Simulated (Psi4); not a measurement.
BPNH5: results and run times by method

BPNH5 (SMILES NBP) has 8 atoms, and is taken here as neutral and with spin multiplicity 3, which need not be its ground state. A run at the CCSD/def2-SVPD level (104 basis functions) finished in 2.6 min in Psi4, on 1 thread of an Intel Xeon Platinum 8259CL (Cascade Lake). Every run below took under five minutes.

Neighbour distances include: B–P 1.91 Å, B–N 1.38 Å, P–H 1.38 to 1.39 Å, N–H 1.01 Å. Single points, computed with Psi4 1.11. Settings: def2-SVPD (104 functions); unrestricted.

Method      Energy (hartree)  Correlation energy (hartree)  Wall time  Hardware                                             Notes
DSD-PBEP86  −423.15929        –                             56 s       1 thread, AMD EPYC 7B13 (Zen 3)                      7 frozen orbitals; density fitting for correlation
MP3         −422.90211        −0.42510                      38 s       1 thread, AMD EPYC 7B13 (Zen 3)                      7 frozen orbitals
CCSD        −422.91076        −0.43374                      2.6 min    1 thread, Intel Xeon Platinum 8259CL (Cascade Lake)  7 frozen orbitals

No ratio to DSD-PBEP86 is drawn for MP3 or CCSD, since the runs differ in hardware or settings.

The CCSD run was launched with:
    psi4 -i bh5np.inp -o bh5np.out -n 1

Times are wall-clock times, each measured once on a shared host, where other jobs can slow it. The results hold for the settings shown, and need not be converged.
